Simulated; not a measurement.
Timings for C4H10Cl2InN: LDA, CCSD(T) and more

C4H10Cl2InN (SMILES CC(C)(C)[NH][In]([Cl])[Cl]) has 18 atoms, and is taken here as neutral and with spin multiplicity 1. A run at the CCSD(T)/def2-TZVPP level (429 basis functions) finished in 55 s, on one NVIDIA H100 GPU and 5 threads of an AMD EPYC 7R13 (Zen 3). Every run below took under a minute.

Neighbour distances include: In–Cl 2.31 to 2.32 Å, In–N 2.00 Å, C–N 1.46 Å, C–C 1.52 to 1.53 Å. Single points, computed with an electronic-structure code. Settings: core potential. Each run used one NVIDIA H100 GPU and 5 threads of an AMD EPYC 7R13 (Zen 3).

Method      Basis                       Energy (hartree)  Correlation energy (hartree)  HOMO–LUMO gap (eV)  Dipole (D)  Wall time  Notes
LDA         def2-TZVPP (429 functions)  −1318.73179       –                             3.10                –           7.0 s
revPBE-D4   def2-TZVPP (429 functions)  −1323.82130       –                             3.25                –           12 s
B97M-V      def2-TZVPP (429 functions)  −1323.72996       –                             3.68                –           10 s
r²SCAN-D4   def2-TZVPP (429 functions)  −1323.85314       –                             3.65                3.83        11 s       also forces
HSE06-D4    def2-TZVPP (429 functions)  −1323.38835       –                             4.59                –           10 s
PBE0-D4     def2-TZVPP (429 functions)  −1323.41881       –                             5.36                –           12 s
r²SCANh-D4  def2-TZVPP (429 functions)  −1323.82874       –                             4.44                –           12 s
B2PLYP      def2-TZVPP (429 functions)  −1323.29573       –                             –                   –           17 s       19 frozen orbitals
MP2         def2-QZVPP (807 functions)  −1322.08276       −1.86360                      –                   –           20 s       19 frozen orbitals
RPA@PBE     def2-TZVPP (429 functions)  −1322.60303       −2.51975                      –                   –           13 s       19 frozen orbitals
CCSD(T)     def2-TZVPP (429 functions)  −1321.89195       −1.70971                      –                   –           55 s       19 frozen orbitals

No ratio to LDA/def2-TZVPP is drawn for the higher levels, because of different settings or a GPU on a shared host. A busy host probably lengthened several of these runs.

The CCSD(T)/def2-TZVPP run was launched with:
    dft run in.yaml --threads 5 --pin off --events-out ev --progress --plain --max-ram 66560MiB --backend cuda --devices 0, --max-vram 37GiB

Times are wall-clock times, each measured once on a host shared with other jobs, which makes it rough. Other jobs may have used the GPU too. The times of the program are those of a development build of December 2026. Unless noted, its times include a search for a lower state from other starts. The results hold for the settings shown, and need not be converged.
